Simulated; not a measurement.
# What r²SCAN and HSE06 cost for Sr8BeHf8O24

The system is a supercell of composition Sr8BeHf8O24. A run at the HSE06 level (41 atoms, 1×1×1 shifted k mesh) finished in 5.8 min, on 8 threads of an Arm Neoverse N1. Every run below took under ten minutes.

Cell: 41 atoms, edges of 8.211 Å, angles of 90°, 13.50 Å³ per atom. Single points with forces, populations and analysis of states, run with an electronic-structure code. Settings: a 1×1×1 shifted k mesh; no spin polarisation; symmetry off. Hardware for each run: 8 threads of an Arm Neoverse N1.
- r²SCAN (plane waves to 500 eV with PAW): 42 s; gap 1.18 eV, largest force 0.199 eV/Å
- HSE06 (plane waves to 420 eV with PAW): 5.8 min; gap 1.79 eV, largest force 0.221 eV/Å

No cost ratio is given, since the runs differ in settings.

The HSE06 run was launched with `dft run in.yaml --threads 8 --pin off --max-ram 13300MiB --runs-dir r --events-out ev --progress --plain`.

Times are wall-clock times, each measured once on a host shared with other jobs, which makes it rough. The times of the program are those of a development build of December 2026. Gaps lie between the cell's highest filled and lowest empty level on the k mesh. The 1×1×1 mesh is coarse, and a denser one would cost more. The results hold for the settings shown, and need not be converged.
